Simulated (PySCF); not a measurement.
# C2H9B2F3N2: results and run times by method

C2H9B2F3N2 (SMILES FC(F)(F)C[NH+]1[BH2-][NH2+][BH2-]1) has 18 atoms, and is taken here as neutral and with spin multiplicity 1. An NMR calculation at the PBE0/pcSseg-1 level (198 basis functions) took 31 s in PySCF, on 1 thread of an Arm Neoverse V1.

Neighbour distances include: C–F 1.33 to 1.34 Å, C–N 1.45 Å, C–C 1.53 Å, B–N 1.58 to 1.60 Å. NMR calculations, run with PySCF 2.14.0 (with in-house routines). Settings: pcSseg-1 (198 functions); density fitting. Each one ran with 1 thread of an Arm Neoverse V1.

| Method | Mean C shielding (ppm) | Mean H shielding (ppm) | HOMO–LUMO gap (eV) | Wall time | Notes |
| --- | --- | --- | --- | --- | --- |
| PBE | 82.8 | 28.65 | 7.14 | 23 s | continuum solvent, chloroform |
| PBE0 | 90.9 | 28.86 | 9.13 | 31 s | also field gradients |

No ratio is drawn from the two times, since the runs differ in settings.

Each time is the wall time of a single run on a host shared with other jobs, which makes it rough. The results hold for the settings shown, and need not be converged.
